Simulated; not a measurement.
# How long does PBE0 take for GeSiHF2?

GeSiHF2 (SMILES F[SiH-](F)=[Ge]) has 5 atoms, and is taken here with a charge of −1 and with spin multiplicity 1. A run at the PBE0/def2-TZVPD level (186 basis functions) finished in 9.0 s, on 2 threads of an Intel Xeon 6975P-C (Granite Rapids).

Neighbour distances: Ge–Si 2.24 Å, Si–F 1.68 Å, Si–H 1.53 Å. Single points, run with an electronic-structure code. Each run used 2 threads of an Intel Xeon 6975P-C (Granite Rapids).

| Method | Basis | Energy (hartree) | Wall time | Notes |
| --- | --- | --- | --- | --- |
| r²SCAN-D4 | def2-SVPD (116 functions) | −2566.27360 | 1.6 s | no search from other starts |
| HF | STO-3G (38 functions) | −2533.77238 | 0.24 s |  |

No ratio is drawn from the two times, since the runs differ in settings.

Another geometry was used too. Neighbour distances: Ge–Si 2.39 Å, Si–F 1.68 Å, Si–H 1.52 Å. Single point, run with an electronic-structure code. Settings: def2-TZVPD (186 functions). PBE0 took 9.0 s on 2 threads of an Intel Xeon 6975P-C (Granite Rapids). Result: energy −2566.42651 hartree.

The PBE0/def2-TZVPD run was launched with `dft run input.yaml --threads 2 --pin off --max-ram 4350MiB --events-out events.jsonl --progress --plain --runs-dir runs`.

Each time is the wall time of a single run on a host shared with other jobs, which makes it rough. The program was a development build of December 2026, and later builds may differ in speed. Unless noted, its times include a search for a lower state from other starts. Results belong to these settings; their convergence is not shown here.
